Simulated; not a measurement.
# The cost of calculations on CHFSiSn

CHFSiSn has 5 atoms, and is taken here as neutral and with spin multiplicity 1. A run at the CCSD(T)/def2-TZVP level (155 basis functions) took 82 s, on 1 thread of an Arm Neoverse V1.

Neighbour distances: Sn–F 2.11 Å, Sn–C 2.19 Å, Si–C 1.76 Å, C–H 1.08 Å. Single points, computed with an electronic-structure code. Each run used 1 thread of an Arm Neoverse V1.

| Method | Basis | Energy (hartree) | Wall time | Notes |
| --- | --- | --- | --- | --- |
| r²SCAN-D4 | def2-SVP (77 functions) | −642.08771 | 2.4 s | no search from other starts; core potential |
| HF | STO-3G (47 functions) | −6384.76576 | 0.66 s |  |

No cost ratio is given, since the runs differ in settings.

Another geometry was used too. Neighbour distances: Sn–F 1.98 Å, Sn–C 2.24 Å, Si–C 1.69 Å, C–H 1.09 Å. Single point, computed with an electronic-structure code. Settings: def2-TZVP (155 functions); core potential. CCSD(T) (11 frozen orbitals) took 82 s on 1 thread of an Arm Neoverse V1. Result: energy −641.05664 hartree, correlation energy −0.85110 hartree.

The CCSD(T)/def2-TZVP run was launched with `dft run input.yaml --threads 1 --pin off --max-ram 2610MiB --events-out events.jsonl --progress --plain --runs-dir runs`.

Times are wall-clock times, each measured once on a host shared with other jobs, which makes it rough. The times of the program are those of a development build of December 2026. Unless noted, its times include a search for a lower state from other starts. Results belong to these settings; their convergence is not shown here.
